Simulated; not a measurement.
The cost of calculations on HfH2Cl3F

HfH2Cl3F has 7 atoms, and is taken here as neutral and with spin multiplicity 1. A geometry optimisation at the BHLYP-D4/def2-SVP level (110 basis functions) needed 26 s, on 2 threads of an Arm Neoverse V2.

Neighbour distances at the start: Hf–Cl 2.33 Å, Hf–F 1.89 Å, Hf–H 1.84 Å, Cl–H 1.33 Å. No bond of normal length joins HfHCl2F and HCl, which come within 1.86 Å. Geometry optimisation, run with an electronic-structure code. Settings: def2-SVP (110 functions); core potential. BHLYP-D4 took 26 s on 2 threads of an Arm Neoverse V2. Result: energy −1529.25069 hartree, dipole 1.27 D.

Neighbour distances at the start: Hf–Cl 2.33 to 2.34 Å, Hf–F 1.89 Å, Hf–H 1.85 Å, Cl–H 1.34 Å. No bond of normal length joins HfHCl2F and HCl, which come within 1.86 Å. Geometry optimisation, computed with an electronic-structure code. Settings: def2-SVP (110 functions); core potential. r²SCAN-D4 took 69 s on 4 threads of an Intel Xeon Platinum 8488C (Sapphire Rapids). Result: energy −1529.35611 hartree, dipole 1.36 D.

The BHLYP-D4 run was launched with:
    dft run input.yaml --threads 2 --pin off --max-ram 3072MiB --backend cpu --events-out ev --progress --plain --runs-dir out

Each time is the wall time of a single run on a shared host, where other jobs can slow it. The times of the program are those of a development build of December 2026. Unless noted, its times include a search for a lower state from other starts. Results belong to these settings; their convergence is not shown here.
